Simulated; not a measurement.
How long does CCSD(T) take for H2SeSO?

H2SeSO has 5 atoms, and is taken here as neutral and with spin multiplicity 1. A run at the CCSD(T)/def2-TZVPP level (149 basis functions) took 33 s, on 2 threads of an Arm Neoverse V2.

Neighbour distances: Se–O 1.83 Å, S–O 1.65 Å, Se–H 1.48 Å, S–H 1.35 Å. Single points, run with an electronic-structure code. Settings: def2-TZVPP (149 functions). Hardware for each run: 2 threads of an Arm Neoverse V2.

Method     Energy (hartree)  Correlation energy (hartree)  HOMO–LUMO gap (eV)  Wall time  Notes
PBE-D4     −2875.56021       –                             –                   1.2 s
r²SCAN-D4  −2876.08409       –                             –                   3.2 s
B3LYP-D4   −2876.22175       –                             –                   2.0 s
PBE0-D4    −2875.65867       –                             4.87                2.1 s
ωB97M-V    −2875.98037       –                             –                   7.5 s
CCSD(T)    −2874.12435       −0.74303                      –                   33 s       15 frozen orbitals

With matching settings and hardware, r²SCAN-D4 took about 2.6 times as long as PBE-D4, ωB97M-V about 6.0 times and CCSD(T) about 26 times.

The CCSD(T) run was launched with:
    dft run in.yaml --threads 2 --pin off --events-out ev --progress --plain --max-ram 4352MiB

Each time is the wall time of a single run on a shared host, where other jobs can slow it. The program was a development build of December 2026, and later builds may differ in speed. Unless noted, its times include a search for a lower state from other starts. The results hold for the settings shown, and need not be converged.
